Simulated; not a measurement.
# Timings for CH4BFOSi: LDA, CCSD(T) and more

CH4BFOSi (SMILES FB1OC[SiH2]1) has 9 atoms, and is taken here as neutral and with spin multiplicity 1. A run at the CCSD(T)/def2-TZVPP level (222 basis functions) finished in 2.1 min, on 2 threads of an Arm Neoverse V2.

Neighbour distances include: Si–C 1.92 Å, B–Si 2.02 Å, B–F 1.31 Å, C–O 1.47 Å. Single points, computed with an electronic-structure code. Hardware for each run: 2 threads of an Arm Neoverse V2.

| Method | Basis | Energy (hartree) | Correlation energy (hartree) | HOMO–LUMO gap (eV) | Dipole (D) | Wall time | Notes |
| --- | --- | --- | --- | --- | --- | --- | --- |
| LDA | def2-TZVPP (222 functions) | −527.11659 | – | 5.11 | – | 1.5 s |  |
| revPBE-D4 | def2-TZVPP (222 functions) | −529.97600 | – | 5.25 | – | 2.6 s |  |
| B97M-V | def2-TZVPP (222 functions) | −529.97522 | – | 5.72 | – | 12 s |  |
| r²SCAN-D4 | def2-TZVPP (222 functions) | −529.95196 | – | 5.72 | 2.10 | 6.5 s | also forces |
| HSE06-D4 | def2-TZVPP (222 functions) | −529.70225 | – | 6.67 | – | 3.6 s |  |
| PBE0-D4 | def2-TZVPP (222 functions) | −529.72054 | – | 7.46 | – | 3.3 s |  |
| r²SCAN0-D4 | def2-TZVPP (222 functions) | −529.91805 | – | 7.77 | – | 6.5 s |  |
| PBE-QIDH | def2-TZVPP (222 functions) | −529.59673 | – | – | – | 6.5 s | 9 frozen orbitals |
| MP2 | def2-mTZVPP (133 functions) | −529.12024 | −0.84321 | – | – | 1.4 s | no frozen orbitals |
| RPA@PBE | def2-TZVPP (222 functions) | −529.61666 | −1.38940 | – | – | 6.0 s | 9 frozen orbitals |
| CCSD(T) | def2-TZVPP (222 functions) | −529.21711 | −0.92587 | – | – | 2.1 min | 9 frozen orbitals |

With matching settings and hardware, PBE-QIDH/def2-TZVPP took about 4.3 times as long as LDA/def2-TZVPP, RPA@PBE/def2-TZVPP about 4.0 times and CCSD(T)/def2-TZVPP about 84 times. No ratio to LDA/def2-TZVPP is drawn for r²SCAN-D4/def2-TZVPP or MP2/def2-mTZVPP, since the runs differ in settings.

The CCSD(T)/def2-TZVPP run was launched with `dft run in.yaml --threads 2 --pin off --events-out ev --progress --plain --max-ram 4352MiB`.

Each time is the wall time of a single run on a host shared with other jobs, which makes it rough. The program was a development build of December 2026, and later builds may differ in speed. Unless noted, its times include a search for a lower state from other starts. The results hold for the settings shown, and need not be converged.
